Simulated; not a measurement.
# NbO2Cl2 at 3 levels of theory: results, times and hardware

NbO2Cl2 has 5 atoms, and is taken here with a charge of −1 and with spin multiplicity 3, which need not be its ground state. A run at the PBE0-D4/def2-TZVPD level (212 basis functions) needed 10 s, on 4 threads of an Arm Neoverse V1.

Neighbour distances: Nb–Cl 2.41 Å, Nb–O 1.73 Å. Single points, computed with an electronic-structure code. Settings: def2-TZVPD (212 functions); unrestricted; no search from other starts; core potential. Hardware for each run: 4 threads of an Arm Neoverse V1.
- PBE-D4 (started from an earlier run): 7.5 s; energy −1127.65135 hartree
- r²SCAN-D4 (started from an earlier run): 13 s; energy −1128.04683 hartree
- PBE0-D4: 10 s; energy −1127.66467 hartree

No ratio to PBE-D4 is drawn for r²SCAN-D4 or PBE0-D4, because of different settings or a start from an earlier run. The highest filled level lies above zero in at least one run, where the extra charge is then held only by the finite basis.

The PBE0-D4 run was launched with `dft run in.yaml --threads 4 --pin off --events-out ev --progress --plain --max-ram 3916MiB`.

Each time is the wall time of a single run on a shared host, where other jobs can slow it. The program was a development build of December 2026, and later builds may differ in speed. The results hold for the settings shown, and need not be converged.
